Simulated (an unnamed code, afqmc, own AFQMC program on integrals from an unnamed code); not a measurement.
# Timings for C2H6AlFN: PBE, CCSD(T) and more

C2H6AlFN has 11 atoms, and is taken here as neutral and with spin multiplicity 2. A run at the CCSD(T)/def2-TZVPP level (250 basis functions) needed 25 s in the unnamed code, on one NVIDIA H100 GPU and 1 thread of an AMD EPYC 7R13 (Zen 3).

Neighbour distances: Al–F 1.68 Å, Al–N 1.79 Å, C–N 1.44 Å, C–H 1.10 to 1.11 Å. Single points, run with the unnamed code. Settings: unrestricted. Hardware for each run: one NVIDIA H100 GPU and 1 thread of an AMD EPYC 7R13 (Zen 3).

| Method | Basis | Energy (hartree) | Correlation energy (hartree) | Wall time | Notes |
| --- | --- | --- | --- | --- | --- |
| PBE | def2-TZVP (197 functions) | −476.59689 | – | 3.6 s |  |
| r²SCAN | def2-TZVP (197 functions) | −476.86052 | – | 3.7 s |  |
| B3LYP | def2-TZVP (197 functions) | −477.03578 | – | 4.2 s |  |
| PBE0 | def2-TZVP (197 functions) | −476.63455 | – | 6.0 s |  |
| ωB97M-V | def2-TZVP (197 functions) | −476.89436 | – | 8.0 s |  |
| B2PLYP | def2-TZVP (197 functions) | −476.71584 | – | 5.5 s | 9 frozen orbitals |
| MP2 | def2-QZVPP (478 functions) | −476.16286 | −0.93687 | 6.0 s | 9 frozen orbitals |
| CCSD(T) | def2-TZVPP (250 functions) | −476.14216 | −0.93516 | 25 s | 9 frozen orbitals |

No ratio to PBE/def2-TZVP is drawn for the higher levels, because of different settings or searches for a lower state.

The geometry is the same as above. Single point, computed with afqmc (an in-house AFQMC program). Settings: def2-SVP (104 functions); unrestricted; 29 correlated electrons; integrals made beforehand. AFQMC/CISD (phaseless, with the CISD trial state; statistical error 0.62 millihartree) result: energy −475.59332 hartree.

The CCSD(T)/def2-TZVPP run was launched with `dft run in.yaml --threads 1 --pin off --events-out ev --progress --plain --max-ram 16896MiB --backend cuda --devices 0, --max-vram 18GiB`.

Each time is the wall time of a single run on a host shared with other jobs, which makes it rough. Other jobs may have used the GPU too. The unnamed code was a development build of December 2026, and later builds may differ in speed. Unless noted, its times include a search for a lower state from other starts. Results belong to these settings; their convergence is not shown here.
